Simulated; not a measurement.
CH6AsCuSe: results and run times by method

CH6AsCuSe has 10 atoms, and is taken here with a charge of −1 and with spin multiplicity 2. A run at the PBE0-D4/def2-TZVPD level (250 basis functions) needed 65 s, on 4 threads of an Arm Neoverse V2.

Neighbour distances include: Cu–Se 2.26 Å, Cu–As 2.28 Å, C–Se 1.99 Å, As–H 1.53 Å. Single points, run with an electronic-structure code. Settings: def2-TZVPD (250 functions); unrestricted; no search from other starts. Each one ran with 4 threads of an Arm Neoverse V2.

Method     Energy (hartree)  Wall time  Notes
PBE-D4     −6318.73324       13 s       started from an earlier run
r²SCAN-D4  −6319.66549       47 s       started from an earlier run
PBE0-D4    −6318.87084       65 s

No ratio to PBE-D4 is drawn for r²SCAN-D4 or PBE0-D4, because of different settings or a start from an earlier run. The highest filled level lies above zero in at least one run, where the extra charge is then held only by the finite basis.

The PBE0-D4 run was launched with:
    dft run in.yaml --threads 4 --pin off --events-out ev --progress --plain --max-ram 4787MiB

Each time is the wall time of a single run on a shared host, where other jobs can slow it. The program was a development build of December 2026, and later builds may differ in speed. The results hold for the settings shown, and need not be converged.
